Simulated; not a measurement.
Timings for C5H8ClFO: HF and r²SCAN

C5H8ClFO (SMILES FC1OCC1CCCl) has 16 atoms, and is taken here as neutral and with spin multiplicity 1. A run at the r²SCAN-D4/def2-SVP level (156 basis functions) took 2.4 s, on 4 threads of an Arm Neoverse V1. Every run below took under ten seconds.

Neighbour distances include: C–Cl 1.79 Å, C–F 1.37 Å, C–O 1.39 to 1.44 Å, C–C 1.52 to 1.54 Å. Single points, run with an electronic-structure code. Hardware for each run: 4 threads of an Arm Neoverse V1.

Method     Basis                     Energy (hartree)  Wall time  Notes
r²SCAN-D4  def2-SVP (156 functions)  −829.93795        2.4 s      no search from other starts
HF         STO-3G (52 functions)     −818.15260        0.24 s

No cost ratio is given, since the runs differ in settings.

The r²SCAN-D4/def2-SVP run was launched with:
    dft run input.yaml --threads 4 --pin off --max-ram 7830MiB --events-out events.jsonl --progress --plain --runs-dir runs

Each time is the wall time of a single run on a shared host, where other jobs can slow it. The program was a development build of December 2026, and later builds may differ in speed. Unless noted, its times include a search for a lower state from other starts. The results hold for the settings shown, and need not be converged.
